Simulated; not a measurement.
How long does CCSD(T) take for B3H6?

B3H6 has 9 atoms, and is taken here with a charge of −1 and with spin multiplicity 1. A run at the CCSD(T)/def2-TZVPD level (165 basis functions) needed 12 s, on 4 threads of an Arm Neoverse V1, building on an earlier run. Every run below took under a minute.

Neighbour distances: B–B 1.61 to 1.74 Å, B–H 1.19 to 1.25 Å. Single points, computed with an electronic-structure code. Settings: def2-TZVPD (165 functions). Each run used 4 threads of an Arm Neoverse V1.

Method     Energy (hartree)  Correlation energy (hartree)  HOMO–LUMO gap (eV)  Wall time  Notes
PBE-D4     −77.98875         –                             1.68                1.1 s      no search from other starts; started from an earlier run
r²SCAN-D4  −78.06459         –                             2.36                2.2 s      no search from other starts; started from an earlier run
PBE0-D4    −78.00886         –                             2.82                1.4 s
CCSD(T)    −77.88582         −0.44691                      –                   12 s       3 frozen orbitals; no search from other starts; started from an earlier run

No ratio to PBE-D4 is drawn for r²SCAN-D4, PBE0-D4 or CCSD(T), because of different settings or a start from an earlier run. The highest filled level lies above zero in at least one run, where the extra charge is then held only by the finite basis.

The CCSD(T) run was launched with:
    dft run in.yaml --threads 4 --pin off --events-out ev --progress --plain --max-ram 3916MiB

Each time is the wall time of a single run on a shared host, where other jobs can slow it. The times of the program are those of a development build of December 2026. Unless noted, its times include a search for a lower state from other starts. Results belong to these settings; their convergence is not shown here.
